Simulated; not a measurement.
Timings for BeAg2GeS4: PBEsol and r²SCAN

The system is a crystal of composition BeAg2GeS4. A relaxation of cell and atoms at the r²SCAN+rVV10 level (8 atoms, 6×6×6 k mesh) took 71 s, on 4 threads of an Arm Neoverse V2. Every run below took under five minutes.

Starting cell: 8 atoms, space group I-4, edges of 6.342 Å, angles of 128.1°, 128.1° and 76.5°, 19.20 Å³ per atom. Relaxation of cell and atoms, run with an electronic-structure code. Settings: plane waves to 500 eV with PAW; a 6×6×6 k mesh; no spin polarisation. r²SCAN+rVV10 took 71 s on 4 threads of an Arm Neoverse V2. Result: relaxed volume 19.49 Å³/atom, gap 1.97 eV.

Starting cell: 8 atoms, space group P1, edges of 6.397, 6.385 and 6.393 Å, angles of 128.2°, 128.9° and 76.6°, 19.27 Å³ per atom. Relaxation of cell and atoms, run with an electronic-structure code. Further output: fields on a grid. Settings: plane waves to 420 eV with PAW; a 4×4×4 k mesh; no spin polarisation. PBEsol took 28 s on 4 threads of an Arm Neoverse V2. Result: relaxed volume 19.20 Å³/atom, gap 1.34 eV.

The r²SCAN+rVV10 run was launched with:
    dft run input.yaml --threads 4 --pin off --max-ram 4608MiB --backend cpu --events-out ev --progress --plain --runs-dir out

Each time is the wall time of a single run on a host shared with other jobs, which makes it rough. The times of the program are those of a development build of December 2026. Gaps are read on the k mesh, which can miss the band edges. Results belong to these settings; their convergence is not shown here.
